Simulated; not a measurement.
# GeSiHSF: results and run times by method

GeSiHSF (SMILES [F][Ge]1=[SiH][S]1) has 5 atoms, and is taken here as neutral and with spin multiplicity 1. A run at the r²SCAN-D4/def2-SVP level (87 basis functions) finished in 1.3 s, on 2 threads of an Arm Neoverse V2. Every run below took under ten seconds.

Neighbour distances include: Ge–S 2.42 Å, Ge–Si 2.49 Å, Ge–F 1.85 Å, Si–S 2.11 Å. Single points, computed with an electronic-structure code. Hardware for each run: 2 threads of an Arm Neoverse V2.

| Method | Basis | Energy (hartree) | Wall time | Notes |
| --- | --- | --- | --- | --- |
| r²SCAN-D4 | def2-SVP (87 functions) | −2864.51610 | 1.3 s | no search from other starts |
| HF | STO-3G (42 functions) | −2829.08917 | 0.16 s |  |

No ratio is drawn from the two times, since the runs differ in settings.

The r²SCAN-D4/def2-SVP run was launched with `dft run input.yaml --threads 2 --pin off --max-ram 4350MiB --events-out events.jsonl --progress --plain --runs-dir runs`.

Each time is the wall time of a single run on a host shared with other jobs, which makes it rough. The program was a development build of December 2026, and later builds may differ in speed. Unless noted, its times include a search for a lower state from other starts. Results belong to these settings; their convergence is not shown here.
